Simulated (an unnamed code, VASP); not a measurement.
# The cost of calculations on YAgH4

The system is a crystal of composition YAgH4. A relaxation of cell and atoms at the r²SCAN+rVV10 level (6 atoms, 6×6×6 k mesh) finished in 8.6 min in VASP, with 1 MPI rank on an Intel Xeon.

Starting cell: 6 atoms, space group F-43m, edges of 4.384 Å, angles of 60°, 9.93 Å³ per atom. Relaxation of cell and atoms, run with VASP 6.6.1. Settings: plane waves to 550 eV with PAW (Ag, H, Y_sv); a 6×6×6 k mesh; no spin polarisation. r²SCAN+rVV10 took 8.6 min with 1 MPI rank on an Intel Xeon. Result: relaxed volume 10.14 Å³/atom, no gap.

The time of r²SCAN+rVV10 includes a first relaxation with PBE, which took 80 s.

Starting cell: 6 atoms, space group F-43m, edges of 4.769 Å, angles of 60°, 12.78 Å³ per atom. Relaxation of cell and atoms, run with the unnamed code. Settings: plane waves to 420 eV with PAW; a 6×6×6 k mesh; no spin polarisation; PBEsol. Result: relaxed volume 9.93 Å³/atom, no gap.

Each step of the r²SCAN+rVV10 run was launched with `mpirun -np 1 vasp_std > vasp.out`.

Each time is the wall time of a single run on a host shared with other jobs, which makes it rough. The unnamed code was a development build of December 2026. The results hold for the settings shown, and need not be converged.
